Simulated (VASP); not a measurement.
The cost of calculations on Nb2CS2

The system is a crystal of composition Nb2CS2. A run at the r²SCAN level (5 atoms, 6×6×2 k mesh) finished in 3.2 min in VASP, with 1 MPI rank on an Intel Xeon Platinum 8488C (Sapphire Rapids).

Cell: 5 atoms, space group P-3m1, edges of 3.313, 3.313 and 8.663 Å, angles of 90°, 90° and 120°, 16.47 Å³ per atom. Single points with forces and stress, computed with VASP 6.6.1. Settings: a 6×6×2 k mesh; no spin polarisation.

Method  Basis                      Gap (eV)  Pressure (GPa)  Largest force (eV/Å)  Wall time  Hardware
LDA     PAW (C, Nb_sv, S), 600 eV  none      −14.0           0.971                 1.9 min    1 MPI rank, AMD EPYC 7R13 (Zen 3)
r²SCAN  PAW (C, Nb_sv, S), 520 eV  none      −7.0            0.926                 3.2 min    1 MPI rank, Intel Xeon Platinum 8488C (Sapphire Rapids)

No cost ratio is given, since the runs differ in hardware and settings. The forces show that the atoms are well away from equilibrium. The time of r²SCAN includes a first step with PBE, which took 41 s. A busy host probably lengthened the runs of LDA and r²SCAN.

Each step of the r²SCAN run was launched with:
    mpirun -np 1 vasp_std > vasp.out

Times are wall-clock times, each measured once on a shared host, where other jobs can slow it. The results hold for the settings shown, and need not be converged.
